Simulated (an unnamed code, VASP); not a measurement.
# NbZn2P3: results and run times by method

The system is a crystal of composition NbZn2P3. A relaxation of cell and atoms at the r²SCAN+rVV10 level (6 atoms, 6×6×6 k mesh) took 44 s in the unnamed code, on 2 threads of an Arm Neoverse V2.

Starting cell: 6 atoms, space group P6/mmm, edges of 5.392, 5.392 and 3.691 Å, angles of 90°, 90° and 120°, 15.49 Å³ per atom. Relaxation of cell and atoms, run with the unnamed code. Further output: fields on a grid. Settings: plane waves to 500 eV with PAW; a 6×6×6 k mesh; no spin polarisation. r²SCAN+rVV10 took 44 s on 2 threads of an Arm Neoverse V2. Result: relaxed volume 15.85 Å³/atom, no gap.

The cell is the same as at the start above. Single point with forces and stress, computed with VASP 6.6.1. Settings: plane waves to 500 eV with PAW (Nb_sv, P, Zn); a 6×6×6 k mesh; no spin polarisation; PBEsol. Result: no gap, pressure 0.3 GPa.

The r²SCAN+rVV10 run was launched with `dft run input.yaml --threads 2 --pin off --max-ram 2211MiB --backend cpu --events-out ev --progress --plain --runs-dir out`.

Times are wall-clock times, each measured once on a host shared with other jobs, which makes it rough. The unnamed code was a development build of December 2026, and later builds may differ in speed. Results belong to these settings; their convergence is not shown here.
